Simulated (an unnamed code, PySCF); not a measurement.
C4H6F2O3: results and run times by method

C4H6F2O3 (SMILES FC(F)OC1COCO1) has 15 atoms, and is taken here as neutral and with spin multiplicity 1. A TDDFT calculation at the PBE0/def2-SVPD level (243 basis functions) finished in PySCF.

Neighbour distances: C–F 1.34 to 1.36 Å, C–O 1.36 to 1.42 Å, C–C 1.55 Å, C–H 1.09 to 1.11 Å. Single points, run with the unnamed code. Each one ran with 4 threads of an Arm Neoverse V2.

Method     Basis                     Energy (hartree)  Wall time  Notes
r²SCAN-D4  def2-SVP (156 functions)  −580.65197        2.0 s      no search from other starts
HF         STO-3G (51 functions)     −570.74943        0.22 s

No ratio is drawn from the two times, since the runs differ in settings.

Another geometry was used too. Neighbour distances: C–F 1.34 to 1.35 Å, C–O 1.35 to 1.42 Å, C–C 1.55 Å, C–H 1.09 to 1.11 Å. TDDFT calculation with polarisability and fields on a grid, run with PySCF 2.14.0 (with in-house routines). Settings: def2-SVPD (243 functions); density fitting; PBE0 (6 singlets and 2 triplets). Result: lowest singlet excitation 7.56 eV, HOMO–LUMO gap 8.75 eV.

The r²SCAN-D4/def2-SVP run was launched with:
    dft run input.yaml --threads 4 --pin off --max-ram 7830MiB --events-out events.jsonl --progress --plain --runs-dir runs

Times are wall-clock times, each measured once on a host shared with other jobs, which makes it rough. The unnamed code was a development build of December 2026, and later builds may differ in speed. Unless noted, its times include a search for a lower state from other starts. Results belong to these settings; their convergence is not shown here.
